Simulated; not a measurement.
C2H3B2F at 2 levels of theory: results, times and hardware

C2H3B2F (SMILES BC1=CB1F) has 8 atoms, and is taken here as neutral and with spin multiplicity 1. A run at the r²SCAN-D4/def2-SVP level (85 basis functions) took 3.6 s, on 1 thread of an AMD EPYC 7R43 (Zen 3). Every run below took under ten seconds.

Neighbour distances include: B–F 1.32 Å, C–C 1.38 Å, B–C 1.45 to 1.53 Å, C–H 1.07 Å. Single points, computed with an electronic-structure code. Each one ran with 1 thread of an AMD EPYC 7R43 (Zen 3).

Method     Basis                    Energy (hartree)  HOMO–LUMO gap (eV)  Wall time  Notes
r²SCAN-D4  def2-SVP (85 functions)  −227.24218        4.75                3.6 s      no search from other starts
HF         STO-3G (28 functions)    −223.31224        –                   0.31 s

No cost ratio is given, since the runs differ in settings.

The r²SCAN-D4/def2-SVP run was launched with:
    dft run input.yaml --threads 1 --pin off --max-ram 2610MiB --events-out events.jsonl --progress --plain --runs-dir runs

Times are wall-clock times, each measured once on a shared host, where other jobs can slow it. The program was a development build of December 2026, and later builds may differ in speed. Unless noted, its times include a search for a lower state from other starts. The results hold for the settings shown, and need not be converged.
